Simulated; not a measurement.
# The cost of calculations on Ge6Si2

The system is an interface cell of composition Ge6Si2. A run at the HSE06 level (8 atoms, 4×3×2 k mesh) needed 39 s, on one NVIDIA H100 GPU and 2 threads of an AMD EPYC 7R13 (Zen 3).

Cell: 8 atoms, edges of 3.842, 5.433 and 8.088 Å, angles of 90°. Single point with forces, populations and analysis of states, run with an electronic-structure code. Settings: plane waves to 420 eV with PAW; a 4×3×2 k mesh; no spin polarisation. HSE06 took 39 s on one NVIDIA H100 GPU and 2 threads of an AMD EPYC 7R13 (Zen 3). Result: gap 0.42 eV, largest force 0.108 eV/Å.

Another structure of this composition, at the start: 8 atoms, edges of 3.842, 5.433 and 8.134 Å, angles of 90°. Relaxation of the atoms and part of the cell, run with an electronic-structure code. Further output: populations. Settings: plane waves to 420 eV with PAW; a 6×4×3 k mesh; no spin polarisation. PBEsol took 4.2 s on one NVIDIA GB200 GPU and 8 threads of an Arm Neoverse V2. Result: no gap.

The HSE06 run was launched with `dft run in.yaml --threads 2 --pin off --max-ram 30400MiB --runs-dir r --events-out ev --progress --plain --backend cuda --devices 0, --max-vram 18GiB`.

Each time is the wall time of a single run on a shared host, where other jobs can slow it. Other jobs may have used the GPU too. The program was a development build of December 2026, and later builds may differ in speed. Gaps lie between the cell's highest filled and lowest empty level on the k mesh. The results hold for the settings shown, and need not be converged.
